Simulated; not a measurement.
# CH5FOSi2: results and run times by method

CH5FOSi2 (SMILES F[SiH]1OC[SiH2]1) has 10 atoms, and is taken here as neutral and with spin multiplicity 3, which need not be its ground state. A run at the MP2/x2c-TZVPPall level (247 basis functions) needed 51 s, on 4 threads of an Arm Neoverse V1. Every run below took under a minute.

Neighbour distances include: Si–Si 2.32 Å, Si–F 1.62 Å, Si–O 1.63 Å, Si–C 1.93 Å. The geometry need not be a minimum. Single point, run with an electronic-structure code. Settings: cc-pVDZ (103 functions); unrestricted. HSE06-D3(BJ) took 8.5 s on 4 threads of an Arm Neoverse V1. Result: energy −794.53318 hartree.

Another geometry was used too. Neighbour distances include: Si–Si 2.38 Å, Si–F 1.53 Å, Si–O 1.73 Å, Si–C 1.92 Å. The geometry need not be a minimum. Single point with forces, computed with an electronic-structure code. Settings: x2c-TZVPPall (247 functions); unrestricted. MP2 (13 frozen orbitals) took 51 s on 4 threads of an Arm Neoverse V1. Result: energy −795.16436 hartree, correlation energy −0.87513 hartree.

The MP2/x2c-TZVPPall run was launched with `dft run in.yaml --threads 4 --pin off --events-out ev --progress --plain --max-ram 10444MiB`.

Each time is the wall time of a single run on a host shared with other jobs, which makes it rough. The program was a development build of December 2026, and later builds may differ in speed. Unless noted, its times include a search for a lower state from other starts. The results hold for the settings shown, and need not be converged.
